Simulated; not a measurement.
# The cost of calculations on SiS2

The system is a crystal of composition SiS2. A relaxation of cell and atoms at the r²SCAN level (12 atoms, 6×6×4 k mesh) needed 1.7 min, on 2 threads of an Arm Neoverse V1. Every run below took under five minutes.

Starting cell: 12 atoms, space group P6_322, edges of 5.934, 5.934 and 11.049 Å, angles of 90°, 90° and 120°, 28.08 Å³ per atom. Relaxation of cell and atoms, run with an electronic-structure code. Settings: plane waves to 500 eV with PAW; a 6×6×4 k mesh; no spin polarisation. r²SCAN took 1.7 min on 2 threads of an Arm Neoverse V1. Result: relaxed volume 28.15 Å³/atom, gap 1.81 eV.

Starting cell: 12 atoms, space group P6_322, edges of 5.980, 5.980 and 11.165 Å, angles of 90°, 90° and 120°, 28.81 Å³ per atom. Relaxation of cell and atoms, computed with an electronic-structure code. Settings: plane waves to 420 eV with PAW; a 6×6×4 k mesh; no spin polarisation. PBE took 62 s on 2 threads of an Arm Neoverse V1. Result: relaxed volume 28.76 Å³/atom, gap 1.28 eV.

The r²SCAN run was launched with `dft run input.yaml --threads 2 --pin off --max-ram 5120MiB --backend cpu --events-out ev --progress --plain --runs-dir out`.

Each time is the wall time of a single run on a host shared with other jobs, which makes it rough. The program was a development build of December 2026, and later builds may differ in speed. Gaps are read on the k mesh, which can miss the band edges. Results belong to these settings; their convergence is not shown here.
